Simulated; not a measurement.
# The cost of calculations on SiC

The system is a crystal of composition SiC. A run at the r²SCAN level (8 atoms, 6×6×10 k mesh) took 16 s, on 1 thread of an Arm Neoverse V2, building on an earlier run. Every run below took under five minutes.

Cell: 8 atoms, space group P4_2/mnm, edges of 5.323, 5.323 and 3.093 Å, angles of 90°, 10.95 Å³ per atom. Single points, computed with an electronic-structure code. Settings: a 6×6×10 k mesh; no spin polarisation. Each run used 1 thread of an Arm Neoverse V2.

| Method | Basis | Gap (eV) | Pressure (GPa) | Largest force (eV/Å) | Wall time | Notes |
| --- | --- | --- | --- | --- | --- | --- |
| LDA | PAW, 420 eV | 2.08 | −7.1 | 0.037 | 94 s | also forces, stress, bands on a path, DOS, Bader charges, populations and fields on a grid |
| PBE | PAW, 420 eV | 2.21 | – | – | 17 s | started from an earlier run; also bands on a path |
| r²SCAN | PAW, 500 eV | 2.58 | – | – | 16 s | started from an earlier run; also analysis of states |

No ratio to PBE is drawn for r²SCAN, since the runs differ in settings.

The r²SCAN run was launched with `dft run input.yaml --threads 1 --pin off --max-ram 2560MiB --backend cpu --events-out ev --progress --plain --runs-dir out`.

Times are wall-clock times, each measured once on a shared host, where other jobs can slow it. The times of the program are those of a development build of December 2026. Gaps are read on the k mesh, which can miss the band edges. The results hold for the settings shown, and need not be converged.
